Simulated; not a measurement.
# The cost of calculations on SrTi4P6O24

The system is a periodic cell of composition SrTi4P6O24. A run at the r²SCAN level (35 atoms, 3×3×3 k mesh) needed 78 s, on 1 thread of an Intel Xeon 6975P-C (Granite Rapids). Every run below took under five minutes.

Cell: 35 atoms, space group R-3, edges of 9.034 Å, angles of 56°, 13.51 Å³ per atom. Single points with forces, stress, populations and field gradients, run with an electronic-structure code. Settings: a 3×3×3 k mesh; no spin polarisation. Each run used 1 thread of an Intel Xeon 6975P-C (Granite Rapids).
- PBE (plane waves to 420 eV with PAW): 39 s; gap 2.84 eV, pressure 0.2 GPa, largest force 0.174 eV/Å
- r²SCAN (plane waves to 500 eV with PAW): 78 s; gap 3.19 eV, pressure −4.8 GPa, largest force 0.346 eV/Å

No ratio is drawn from the two times, since the runs differ in settings.

The r²SCAN run was launched with `dft run input.yaml --threads 1 --pin off --max-ram 2560MiB --backend cpu --events-out ev --progress --plain --runs-dir out`.

Times are wall-clock times, each measured once on a shared host, where other jobs can slow it. The program was a development build of December 2026, and later builds may differ in speed. Gaps are read on the k mesh, which can miss the band edges. Results belong to these settings; their convergence is not shown here.
